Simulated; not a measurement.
# What PBE and r²SCAN cost for Hf2H3

The system is a crystal of composition Hf2H3. A run at the r²SCAN level (5 atoms, 12×12×12 k mesh) took 7.2 min, on 1 thread of an Intel Xeon at 2.5 GHz (Skylake/Cascade Lake). Every run below took under ten minutes.

Cell: 5 atoms, space group R32, edges of 3.702 Å, angles of 90.8°, 10.14 Å³ per atom. Single points with forces, stress, bands on a path, DOS, Bader charges, populations and fields on a grid, computed with an electronic-structure code. Settings: a 12×12×12 k mesh; no spin polarisation. Each one ran with 1 thread of an Intel Xeon at 2.5 GHz (Skylake/Cascade Lake).
- PBE (plane waves to 420 eV with PAW): 4.4 min; no gap, pressure 0.0 GPa, largest force 0.000 eV/Å
- r²SCAN (plane waves to 500 eV with PAW): 7.2 min; no gap, pressure −2.2 GPa, largest force 0.064 eV/Å

No cost ratio is given, since the runs differ in settings.

The r²SCAN run was launched with `dft run input.yaml --threads 1 --pin off --max-ram 2560MiB --backend cpu --events-out ev --progress --plain --runs-dir out`.

Times are wall-clock times, each measured once on a host shared with other jobs, which makes it rough. The program was a development build of December 2026, and later builds may differ in speed. The results hold for the settings shown, and need not be converged.
